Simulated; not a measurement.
# C12H22: results and run times by method

C12H22 has 34 atoms, and is taken here with a charge of +1 and with spin multiplicity 2. A run at the PBE0-D4/def2-SVP level (278 basis functions) finished in 39 s, on 4 threads of an Intel Xeon Platinum 8488C (Sapphire Rapids). Every run below took under five minutes.

Neighbour distances: C–C 1.22 to 1.54 Å, C–H 1.07 to 1.11 Å. Single points, run with an electronic-structure code. Settings: no search from other starts. Each run used 4 threads of an Intel Xeon Platinum 8488C (Sapphire Rapids).

| Method | Basis | Energy (hartree) | Wall time | Notes |
| --- | --- | --- | --- | --- |
| PBE-D4 | def2-SVP (278 functions) | −469.16207 | 16 s | unrestricted; started from an earlier run |
| BHLYP | 6-31++G** (348 functions) | −469.84082 | 1.7 min | restricted open-shell; also forces |
| PBE0-D4 | def2-SVP (278 functions) | −469.22873 | 39 s | unrestricted |

No ratio to PBE-D4/def2-SVP is drawn for BHLYP/6-31++G** or PBE0-D4/def2-SVP, since the runs differ in settings.

The starting geometry is the same as above. Geometry optimisation, run with an electronic-structure code. Settings: def2-SVP (278 functions); unrestricted; no search from other starts. r²SCAN-D4 took 72 s on 4 threads of an Intel Xeon Platinum 8488C (Sapphire Rapids). Result: energy −469.50286 hartree.

The PBE0-D4/def2-SVP run was launched with `dft run in.yaml --threads 4 --pin off --events-out ev --progress --plain --max-ram 6963MiB`.

Each time is the wall time of a single run on a shared host, where other jobs can slow it. The times of the program are those of a development build of December 2026. The results hold for the settings shown, and need not be converged.
